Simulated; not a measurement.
# What HF and r²SCAN cost for Si3NH6

Si3NH6 (SMILES [SiH2]=[N+]1[SiH2][SiH2]1) has 10 atoms, and is taken here with a charge of +1 and with spin multiplicity 1. A run at the r²SCAN-D4/def2-SVP level (98 basis functions) finished in 1.7 s, on 1 thread of an Intel Xeon 6975P-C (Granite Rapids).

Neighbour distances: Si–Si 2.28 Å, Si–N 1.65 to 1.87 Å, Si–H 1.45 to 1.46 Å. Single points, computed with an electronic-structure code. Hardware for each run: 1 thread of an Intel Xeon 6975P-C (Granite Rapids).
- r²SCAN-D4 (def2-SVP, 98 functions; no search from other starts): 1.7 s; energy −926.13235 hartree, HOMO–LUMO gap 3.61 eV
- HF (STO-3G, 38 functions): 0.18 s; energy −913.87050 hartree

No ratio is drawn from the two times, since the runs differ in settings.

The r²SCAN-D4/def2-SVP run was launched with `dft run input.yaml --threads 1 --pin off --max-ram 2610MiB --events-out events.jsonl --progress --plain --runs-dir runs`.

Times are wall-clock times, each measured once on a host shared with other jobs, which makes it rough. The program was a development build of December 2026, and later builds may differ in speed. Unless noted, its times include a search for a lower state from other starts. The results hold for the settings shown, and need not be converged.
